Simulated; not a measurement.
# What r²SCAN and CCSD(T) cost for CH5SSe

CH5SSe (SMILES C[Se][SH2+]) has 8 atoms, and is taken here with a charge of +1 and with spin multiplicity 1. A run at the CCSD(T)/def2-TZVP level (146 basis functions) needed 27 s, on 2 threads of an Arm Neoverse V1. Every run below took under a minute.

Neighbour distances: Se–S 2.27 Å, C–Se 1.94 Å, S–H 1.35 to 1.36 Å, C–H 1.09 Å. Single points, run with an electronic-structure code. Each one ran with 2 threads of an Arm Neoverse V1.
- r²SCAN-D4 (def2-SVP, 89 functions; no search from other starts): 1.5 s; energy −2840.05151 hartree
- HF (STO-3G, 37 functions): 0.16 s; energy −2806.84234 hartree

No cost ratio is given, since the runs differ in settings.

Another geometry was used too. Neighbour distances: Se–S 2.26 Å, C–Se 1.94 Å, S–H 1.36 Å, C–H 1.10 Å. Single point, run with an electronic-structure code. Settings: def2-TZVP (146 functions). CCSD(T) (15 frozen orbitals) took 27 s on 2 threads of an Arm Neoverse V1. Result: energy −2838.58064 hartree, correlation energy −0.67609 hartree.

The CCSD(T)/def2-TZVP run was launched with `dft run input.yaml --threads 2 --pin off --max-ram 4350MiB --events-out events.jsonl --progress --plain --runs-dir runs`.

Each time is the wall time of a single run on a host shared with other jobs, which makes it rough. The program was a development build of December 2026, and later builds may differ in speed. Unless noted, its times include a search for a lower state from other starts. Results belong to these settings; their convergence is not shown here.
